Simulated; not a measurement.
# CrIn: results and run times by method

The system is a crystal of composition CrIn. A run at the r²SCAN level (2 atoms, 14×14×14 k mesh) took 40 s, on 1 thread of an Arm Neoverse V1.

Cell: 2 atoms, space group Pm-3m, edges of 3.353 Å, angles of 90°, 18.84 Å³ per atom. Single points with forces, stress and populations, run with an electronic-structure code. Settings: a 14×14×14 k mesh; spin-polarised. Each run used 1 thread of an Arm Neoverse V1.
- PBE (plane waves to 420 eV with PAW; also bands on a path, DOS, Bader charges and fields on a grid): 34 s; no gap, pressure 0.0 GPa, net moment 3.61 μB
- r²SCAN (plane waves to 500 eV with PAW): 40 s; no gap, pressure 0.9 GPa, net moment 3.91 μB

No cost ratio is given, since the runs differ in settings.

The r²SCAN run was launched with `dft run input.yaml --threads 1 --pin off --max-ram 2560MiB --backend cpu --events-out ev --progress --plain --runs-dir out`.

Times are wall-clock times, each measured once on a shared host, where other jobs can slow it. The times of the program are those of a development build of December 2026. With spin, its times can include a search for a lower state. Some runs may not have reached the lowest state. Results belong to these settings; their convergence is not shown here.
